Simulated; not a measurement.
# The cost of calculations on TaAlO4

The system is a crystal of composition TaAlO4. A run at the HSE06 level (6 atoms, 4×4×4 k mesh) needed 6.4 min, on 1 thread of an AMD EPYC 7B13 (Zen 3).

Cell: 6 atoms, space group F-43m, edges of 5.892 Å, angles of 60°, 24.11 Å³ per atom. Single points, computed with an electronic-structure code. Settings: plane waves to 420 eV with PAW; no spin polarisation. Each one ran with 1 thread of an AMD EPYC 7B13 (Zen 3).
- PBE (6×6×6 mesh; started from an earlier run; also analysis of states): 8.4 s; gap 4.92 eV
- HSE06 (4×4×4 mesh; also forces, stress, bands on a path, DOS, populations and fields on a grid): 6.4 min; gap 6.41 eV, pressure −2.7 GPa, largest force 0.322 eV/Å

No cost ratio is given, since the runs differ in settings.

The HSE06 run was launched with `dft run input.yaml --threads 1 --pin off --max-ram 2560MiB --backend cpu --events-out ev --progress --plain --runs-dir out`.

Each time is the wall time of a single run on a host shared with other jobs, which makes it rough. The program was a development build of December 2026, and later builds may differ in speed. Gaps are read on the k mesh, which can miss the band edges. Results belong to these settings; their convergence is not shown here.
